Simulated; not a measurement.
# Timings for CH4ClNSeSi: PBE, CCSD(T) and more

CH4ClNSeSi (SMILES [SiH3]NC(Cl)=[Se]) has 9 atoms, and is taken here as neutral and with spin multiplicity 1. A run at the CCSD(T)/def2-TZVPP level (250 basis functions) needed 4.8 min, on 4 threads of an Arm Neoverse V1.

Neighbour distances include: C–Se 1.78 Å, C–Cl 1.74 Å, Si–N 1.77 Å, C–N 1.34 Å. Single points, computed with an electronic-structure code. Hardware for each run: 4 threads of an Arm Neoverse V1.

| Method | Basis | Energy (hartree) | Correlation energy (hartree) | HOMO–LUMO gap (eV) | Dipole (D) | Wall time | Notes |
| --- | --- | --- | --- | --- | --- | --- | --- |
| PBE-D4 | def2-TZVPP (250 functions) | −3245.78148 | – | 2.64 | 3.37 | 3.6 s | also forces |
| r²SCAN-D4 | def2-TZVPP (250 functions) | −3246.46660 | – | 2.96 | 3.56 | 7.5 s | also forces |
| B3LYP-D4 | def2-TZVPP (250 functions) | −3246.67156 | – | 4.12 | 3.52 | 8.0 s | also forces |
| PBE0-D4 | def2-TZVPP (250 functions) | −3245.92232 | – | 4.54 | – | 5.5 s |  |
| ωB97X-V | def2-TZVPP (250 functions) | −3246.21490 | – | 8.84 | – | 13 s |  |
| B2PLYP | def2-TZVPP (250 functions) | −3245.87756 | – | – | – | 9.0 s | 21 frozen orbitals |
| MP2 | def2-QZVPP (463 functions) | −3244.36917 | −1.30870 | – | – | 34 s | 21 frozen orbitals |
| CCSD(T) | def2-TZVPP (250 functions) | −3244.02027 | −1.03329 | – | – | 4.8 min | 21 frozen orbitals |

At the same numerical settings on the same kind of machine, r²SCAN-D4/def2-TZVPP took about 2.1 times as long as PBE-D4/def2-TZVPP, and B3LYP-D4/def2-TZVPP about 2.2 times. No ratio to PBE-D4/def2-TZVPP is drawn for the other higher levels, since the runs differ in settings.

The CCSD(T)/def2-TZVPP run was launched with `dft run in.yaml --threads 4 --pin off --events-out ev --progress --plain --max-ram 10444MiB`.

Times are wall-clock times, each measured once on a shared host, where other jobs can slow it. The times of the program are those of a development build of December 2026. Unless noted, its times include a search for a lower state from other starts. Results belong to these settings; their convergence is not shown here.
